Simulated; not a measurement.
# WSn23O48 at 2 levels of theory: results, times and hardware

The system is a supercell of composition WSn23O48 with a charge of +2 per cell. A run at the HSE06 level (72 atoms, 1×1×1 shifted k mesh) finished in 28 s, on one NVIDIA GB300 GPU and 8 threads of an Arm Neoverse V2. Every run below took under a minute.

Cell: 72 atoms, edges of 9.538, 9.538 and 9.636 Å, angles of 90°, 12.18 Å³ per atom. Single point with forces, populations and analysis of states, run with an electronic-structure code. Settings: plane waves to 420 eV with PAW; a 1×1×1 shifted k mesh; no spin polarisation; symmetry off. HSE06 took 28 s on one NVIDIA GB300 GPU and 8 threads of an Arm Neoverse V2. Result: gap 3.29 eV, largest force 0.239 eV/Å.

Starting cell: 72 atoms, edges of 9.538, 9.538 and 9.636 Å, angles of 90°, 12.18 Å³ per atom. Its atoms' positions may differ from those above. Relaxation of the atoms, run with an electronic-structure code. Further output: populations. Settings: plane waves to 420 eV with PAW; a 1×1×1 shifted k mesh; no spin polarisation; symmetry off. PBEsol took 8.9 s on one NVIDIA GB300 GPU and 8 threads of an Arm Neoverse V2. Result: gap 1.72 eV.

The HSE06 run was launched with `dft run in.yaml --threads 8 --pin off --max-ram 118750MiB --runs-dir r --events-out ev --progress --plain --backend cuda --devices 0,`.

Times are wall-clock times, each measured once on a shared host, where other jobs can slow it. Other jobs may have used the GPU too. The program was a development build of December 2026, and later builds may differ in speed. Gaps lie between the cell's highest filled and lowest empty level on the k mesh. The results hold for the settings shown, and need not be converged.
